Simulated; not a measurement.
# The cost of calculations on TiO2

TiO2 has 3 atoms, and is taken here with a charge of −1 and with spin multiplicity 2. A run at the CCSD(T)/def2-TZVPPD level (147 basis functions) needed 51 s, on 2 threads of an Intel Xeon Platinum 8259CL (Cascade Lake), building on an earlier run.

Neighbour distances: Ti–O 1.86 Å, O–O 1.46 Å. Single points, computed with an electronic-structure code. Settings: unrestricted; started from an earlier run. Hardware for each run: 2 threads of an Intel Xeon Platinum 8259CL (Cascade Lake).

| Method | Basis | Energy (hartree) | Correlation energy (hartree) | Wall time | Notes |
| --- | --- | --- | --- | --- | --- |
| BLYP-D4 | def2-TZVPD (128 functions) | −999.95847 | – | 6.5 s | no search from other starts |
| PBE-D4 | def2-TZVPD (128 functions) | −999.56802 | – | 6.5 s | no search from other starts; also forces |
| B97M-V | def2-TZVPD (128 functions) | −999.66168 | – | 21 s | no search from other starts |
| r²SCAN-D4 | def2-TZVPD (128 functions) | −999.82500 | – | 12 s | no search from other starts |
| HF | def2-TZVPD (128 functions) | −998.13532 | – | 4.9 s | no search from other starts |
| CAM-B3LYP-D4 | def2-TZVPD (128 functions) | −999.90392 | – | 11 s | no search from other starts |
| LC-ωPBE | def2-TZVPD (128 functions) | −999.63674 | – | 9.0 s | no search from other starts |
| PBE0-D4 | def2-TZVPD (128 functions) | −999.55953 | – | 21 s |  |
| MP2 | def2-TZVPD (128 functions) | −998.92440 | −0.78907 | 5.5 s | 7 frozen orbitals; no search from other starts |
| RPA@PBE | def2-TZVPD (128 functions) | −999.31227 | −1.27832 | 4.9 s | 7 frozen orbitals; no search from other starts |
| CCSD(T) | def2-TZVPPD (147 functions) | −999.04266 | −0.90467 | 51 s | 7 frozen orbitals; no search from other starts |

No ratio to PBE-D4/def2-TZVPD is drawn for the higher levels, since the runs differ in settings. The highest filled level lies above zero in at least one run, where the extra charge is then held only by the finite basis. ⟨S²⟩ of the unrestricted determinant reaches 1.62, against 0.75 for a pure spin state. The T1 diagnostic reaches 0.073, so coupled cluster is less dependable here than usual.

The CCSD(T)/def2-TZVPPD run was launched with `dft run in.yaml --threads 2 --pin off --events-out ev --progress --plain --max-ram 4352MiB`.

Each time is the wall time of a single run on a host shared with other jobs, which makes it rough. The program was a development build of December 2026, and later builds may differ in speed. Unless noted, its times include a search for a lower state from other starts. Results belong to these settings; their convergence is not shown here.
